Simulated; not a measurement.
# What LDA and CCSD(T) cost for C9H18N2Ti

C9H18N2Ti has 30 atoms, and is taken here as neutral and with spin multiplicity 1. A run at the CCSD(T)/def2-TZVPP level (657 basis functions) took 3.1 min, on one NVIDIA H100 GPU and 11 threads of an AMD EPYC 7R13 (Zen 3). Every run below took under five minutes.

Neighbour distances include: Ti–N 1.90 Å, Ti–C 2.12 to 2.91 Å, C–N 1.44 Å, C–C 1.41 to 1.49 Å. Single points, computed with an electronic-structure code. Each run used one NVIDIA H100 GPU and 11 threads of an AMD EPYC 7R13 (Zen 3).

| Method | Basis | Energy (hartree) | Correlation energy (hartree) | HOMO–LUMO gap (eV) | Dipole (D) | Wall time | Notes |
| --- | --- | --- | --- | --- | --- | --- | --- |
| LDA | def2-TZVPP (657 functions) | −1306.80327 | – | 2.71 | – | 2.4 s |  |
| revPBE-D4 | def2-TZVPP (657 functions) | −1312.86960 | – | 2.85 | – | 2.7 s |  |
| B97M-V | def2-TZVPP (657 functions) | −1312.81455 | – | 3.23 | – | 4.2 s |  |
| r²SCAN-D4 | def2-TZVPP (657 functions) | −1312.73323 | – | 3.14 | 1.25 | 3.3 s | also forces |
| HSE06-D4 | def2-TZVPP (657 functions) | −1312.23965 | – | 4.27 | – | 3.0 s |  |
| PBE0-D4 | def2-TZVPP (657 functions) | −1312.27708 | – | 5.04 | – | 3.1 s |  |
| r²SCANh-D4 | def2-TZVPP (657 functions) | −1312.69596 | – | 3.99 | – | 3.5 s |  |
| PBE-QIDH | def2-TZVPP (657 functions) | −1312.07959 | – | – | – | 4.9 s | 16 frozen orbitals |
| MP2 | def2-QZVPP (1260 functions) | −1311.42060 | −2.59313 | – | – | 9.0 s | 16 frozen orbitals |
| RPA@PBE | def2-TZVPP (657 functions) | −1312.50602 | −3.87751 | – | – | 6.5 s | 16 frozen orbitals |
| CCSD(T) | def2-TZVPP (657 functions) | −1311.40623 | −2.61427 | – | – | 3.1 min | 16 frozen orbitals |

No ratio to LDA/def2-TZVPP is drawn for the higher levels, because of different settings or a GPU on a shared host.

The CCSD(T)/def2-TZVPP run was launched with `dft run in.yaml --threads 11 --pin off --events-out ev --progress --plain --max-ram 174080MiB --backend cuda --devices 0, --max-vram 75GiB`.

Each time is the wall time of a single run on a host shared with other jobs, which makes it rough. The times of the program are those of a development build of December 2026. Unless noted, its times include a search for a lower state from other starts. The results hold for the settings shown, and need not be converged.
